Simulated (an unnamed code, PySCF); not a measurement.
# What CCSD(T) cost for C4H11BO2

C4H11BO2 (SMILES CC(C)CB(O)O) has 18 atoms, and is taken here as neutral and with spin multiplicity 1. A run at the CCSD(T)/def2-SVP level (153 basis functions) took 42 s in the unnamed code, on 4 threads of an Arm Neoverse V1.

Neighbour distances include: B–O 1.35 to 1.36 Å, C–C 1.53 to 1.54 Å, B–C 1.60 Å, O–H 0.96 Å. NMR calculations, computed with PySCF 2.14.0 (with in-house routines). Settings: density fitting. Each run used 1 thread of an Arm Neoverse V1.

| Method | Basis | Mean C shielding (ppm) | Mean H shielding (ppm) | HOMO–LUMO gap (eV) | Notes |
| --- | --- | --- | --- | --- | --- |
| B97-D | pcseg-1 (153 functions) | 160.2 | 30.46 | 7.32 | also field gradients |
| B3LYP | pcSseg-1 (174 functions) | 152.1 | 30.32 | 8.91 |  |
| PBE0 | pcSseg-1 (174 functions) | 158.3 | 30.21 | 9.51 | also field gradients and fields on a grid |

No ratio to B97-D/pcseg-1 is drawn for B3LYP/pcSseg-1 or PBE0/pcSseg-1, since the runs differ in settings.

Another geometry was used too. Neighbour distances include: B–O 1.36 to 1.37 Å, C–C 1.52 to 1.53 Å, B–C 1.58 Å, O–H 0.96 Å. Single points, run with the unnamed code. Hardware for each run: 4 threads of an Arm Neoverse V1.

| Method | Basis | Energy (hartree) | Correlation energy (hartree) | Wall time | Notes |
| --- | --- | --- | --- | --- | --- |
| MP2 | def2-TZVPP (371 functions) | −333.83509 | −1.28297 | 9.3 s | 7 frozen orbitals |
| CCSD(T) | def2-SVP (153 functions) | −333.30545 | −1.13432 | 42 s | 7 frozen orbitals |

No cost ratio is given, since the runs differ in settings.

Another geometry was used too. Neighbour distances include: B–O 1.35 to 1.36 Å, C–C 1.53 Å, B–C 1.60 Å, O–H 0.96 Å. Single point, computed with the unnamed code. Settings: def2-SVP (153 functions); no search from other starts. r²SCAN-D4 took 1.9 s on 4 threads of an Arm Neoverse V1. Result: energy −334.03173 hartree.

The CCSD(T)/def2-SVP run was launched with `dft run input.yaml --threads 4 --pin off --max-ram 7830MiB --events-out events.jsonl --progress --plain --runs-dir runs`.

Each time is the wall time of a single run on a host shared with other jobs, which makes it rough. The times of the unnamed code are those of a development build of December 2026. Unless noted, its times include a search for a lower state from other starts. The results hold for the settings shown, and need not be converged.
